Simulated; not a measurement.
What r²SCAN and CCSD(T) cost for C2HClN2Se

C2HClN2Se (SMILES Clc1nnc[se]1) has 7 atoms, and is taken here as neutral and with spin multiplicity 1. A run at the CCSD(T)/def2-SVP level (111 basis functions) took 14 s, on 2 threads of an Intel Xeon Platinum 8488C (Sapphire Rapids). Every run below took under a minute.

Neighbour distances include: C–Se 1.87 to 1.88 Å, C–Cl 1.70 Å, N–N 1.34 Å, C–N 1.29 Å. Single points, computed with an electronic-structure code. Each run used 2 threads of an Intel Xeon Platinum 8488C (Sapphire Rapids).

Method   Basis                       Energy (hartree)  Correlation energy (hartree)  Wall time  Notes
MP2      def2-TZVPP (228 functions)  −3045.73993       −1.17071                      7.5 s      18 frozen orbitals
CCSD(T)  def2-SVP (111 functions)    −3044.89878       −1.00802                      14 s       18 frozen orbitals

No cost ratio is given, since the runs differ in settings.

Another geometry was used too. Neighbour distances include: C–Se 1.89 to 1.92 Å, C–Cl 1.68 Å, N–N 1.31 Å, C–N 1.28 Å. Single point, computed with an electronic-structure code. Settings: def2-SVP (111 functions); no search from other starts. r²SCAN-D4 took 1.5 s on 2 threads of an Intel Xeon Platinum 8488C (Sapphire Rapids). Result: energy −3047.31021 hartree.

The CCSD(T)/def2-SVP run was launched with:
    dft run input.yaml --threads 2 --pin off --max-ram 4350MiB --events-out events.jsonl --progress --plain --runs-dir runs

Times are wall-clock times, each measured once on a host shared with other jobs, which makes it rough. The program was a development build of December 2026, and later builds may differ in speed. Unless noted, its times include a search for a lower state from other starts. The results hold for the settings shown, and need not be converged.
